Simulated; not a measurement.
# The cost of calculations on C52O

The system is a supercell of composition C52O with a charge of −2 per cell. A run at the HSE06 level (53 atoms, 1×1×1 shifted k mesh) finished in 32 s, on 8 threads of an Intel Xeon 6975P-C (Granite Rapids), building on an earlier run.

Cell: 53 atoms, edges of 7.577 Å, angles of 60°, 5.80 Å³ per atom. Single points with forces, computed with an electronic-structure code. Settings: spin-polarised; total moment held. Each run used 8 threads of an Intel Xeon 6975P-C (Granite Rapids).

| Method | Basis | k mesh | Gap (eV) | Largest force (eV/Å) | Net moment (μB) | Wall time | Notes |
| --- | --- | --- | --- | --- | --- | --- | --- |
| PBE | PAW (an earlier set), 420 eV | 2×2×2 shifted | 0.06 | 0.039 | 2.00 | 5.1 s | started from an earlier run; also populations, field gradients and analysis of states |
| r²SCAN | PAW (an earlier set), 500 eV | 2×2×2 shifted | 0.36 | 0.323 | 2.00 | 15 s |  |
| HSE06 | PAW (an earlier set), 420 eV | 1×1×1 shifted | 1.44 | 1.971 | 2.00 | 32 s | started from an earlier run; also populations, field gradients and analysis of states |

No ratio to PBE is drawn for r²SCAN or HSE06, since the runs differ in settings. At one k point in this cell, the results of HSE06 may be off.

The HSE06 run was launched with `dft run input.yaml --threads 8 --pin off --max-ram 18841MiB --backend cpu --events-out ev --progress --plain --runs-dir out`.

Each time is the wall time of a single run on a shared host, where other jobs can slow it. The program was a development build of December 2026, and later builds may differ in speed. With spin, its times can include a search for a lower state. Gaps lie between the cell's highest filled and lowest empty level on the k mesh. The 1×1×1 mesh is coarse, and a denser one would cost more. The results hold for the settings shown, and need not be converged.
